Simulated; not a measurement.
# The cost of calculations on CH3BeBrSi

CH3BeBrSi has 7 atoms, and is taken here as neutral and with spin multiplicity 1. A run at the CCSD(T)/def2-TZVP level (153 basis functions) took 41 s, on 2 threads of an Arm Neoverse V1. Every run below took under a minute.

Neighbour distances include: Si–Br 2.56 Å, Be–Br 2.19 Å, Si–C 1.85 Å, Be–C 1.82 Å. Single points, run with an electronic-structure code. Each run used 2 threads of an Arm Neoverse V1.

| Method | Basis | Energy (hartree) | Wall time | Notes |
| --- | --- | --- | --- | --- |
| r²SCAN-D4 | def2-SVP (88 functions) | −2917.78160 | 1.6 s | no search from other starts |
| HF | STO-3G (40 functions) | −2883.89279 | 0.16 s |  |

No cost ratio is given, since the runs differ in settings.

Another geometry was used too. Neighbour distances include: Si–Br 2.43 Å, Be–Br 2.35 Å, Si–C 1.81 Å, Be–C 1.78 Å. Single point, computed with an electronic-structure code. Settings: def2-TZVP (153 functions). CCSD(T) (15 frozen orbitals) took 41 s on 2 threads of an Arm Neoverse V1. Result: energy −2916.30809 hartree, correlation energy −0.68135 hartree.

The CCSD(T)/def2-TZVP run was launched with `dft run input.yaml --threads 2 --pin off --max-ram 4350MiB --events-out events.jsonl --progress --plain --runs-dir runs`.

Each time is the wall time of a single run on a host shared with other jobs, which makes it rough. The times of the program are those of a development build of December 2026. Unless noted, its times include a search for a lower state from other starts. The results hold for the settings shown, and need not be converged.
